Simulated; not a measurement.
# Timings for C5H2F3N: r²SCAN, CCSD(T) and more

C5H2F3N (SMILES N#CC1=C(C(F)(F)F)C1) has 11 atoms, and is taken here as neutral and with spin multiplicity 1. A run at the CCSD(T)/def2-SVP level (136 basis functions) finished in 27 s, on 4 threads of an Arm Neoverse V2. Every run below took under a minute.

Neighbour distances: C–F 1.33 to 1.34 Å, C–N 1.17 Å, C–C 1.31 to 1.52 Å, C–H 1.10 Å. Single points, computed with an electronic-structure code. Each run used 4 threads of an Arm Neoverse V2.

| Method | Basis | Energy (hartree) | Correlation energy (hartree) | Wall time | Notes |
| --- | --- | --- | --- | --- | --- |
| MP2 | def2-TZVPP (307 functions) | −545.08714 | −1.69899 | 7.2 s | 9 frozen orbitals |
| CCSD(T) | def2-SVP (136 functions) | −544.15441 | −1.41638 | 27 s | 9 frozen orbitals |

No cost ratio is given, since the runs differ in settings.

Another geometry was used too. Neighbour distances: C–F 1.34 Å, C–N 1.15 Å, C–C 1.31 to 1.52 Å, C–H 1.08 Å. Single point, run with an electronic-structure code. Settings: def2-SVP (136 functions); no search from other starts. r²SCAN-D4 took 1.5 s on 4 threads of an Arm Neoverse V2. Result: energy −545.23195 hartree.

The CCSD(T)/def2-SVP run was launched with `dft run input.yaml --threads 4 --pin off --max-ram 7830MiB --events-out events.jsonl --progress --plain --runs-dir runs`.

Times are wall-clock times, each measured once on a host shared with other jobs, which makes it rough. The program was a development build of December 2026, and later builds may differ in speed. Unless noted, its times include a search for a lower state from other starts. The results hold for the settings shown, and need not be converged.
